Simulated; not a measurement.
# CuAl3: results and run times by method

CuAl3 has 4 atoms, and is taken here with a charge of −1 and with spin multiplicity 2. A run at the RPA@r²SCAN/aug-cc-pVDZ level (140 basis functions) took 27 s, on 4 threads of an Arm Neoverse N1.

Neighbour distances: Cu–Al 2.43 Å, Al–Al 2.64 Å. Single points, run with an electronic-structure code. Settings: unrestricted; no search from other starts. Each one ran with 4 threads of an Arm Neoverse N1.
- PBE-D4 (def2-TZVPD, 177 functions; started from an earlier run): 16 s; energy −2367.24825 hartree
- r²SCAN-D4 (def2-TZVPD, 177 functions; started from an earlier run): 38 s; energy −2367.78453 hartree
- PBE0-D4 (def2-TZVPD, 177 functions; started from an earlier run): 23 s; energy −2367.28949 hartree
- RPA@r²SCAN (aug-cc-pVDZ, 140 functions; 20 frozen orbitals): 27 s; energy −2365.84484 hartree, correlation energy −1.19941 hartree

No ratio to PBE-D4/def2-TZVPD is drawn for r²SCAN-D4/def2-TZVPD, PBE0-D4/def2-TZVPD or RPA@r²SCAN/aug-cc-pVDZ, because of different settings or a start from an earlier run. The highest filled level lies above zero in at least one run, where the extra charge is then held only by the finite basis. ⟨S²⟩ of the unrestricted determinant reaches 1.42, against 0.75 for a pure spin state.

The RPA@r²SCAN/aug-cc-pVDZ run was launched with `dft run in.yaml --threads 4 --pin off --events-out ev --progress --plain --max-ram 3916MiB`.

Times are wall-clock times, each measured once on a shared host, where other jobs can slow it. The times of the program are those of a development build of December 2026. The results hold for the settings shown, and need not be converged.
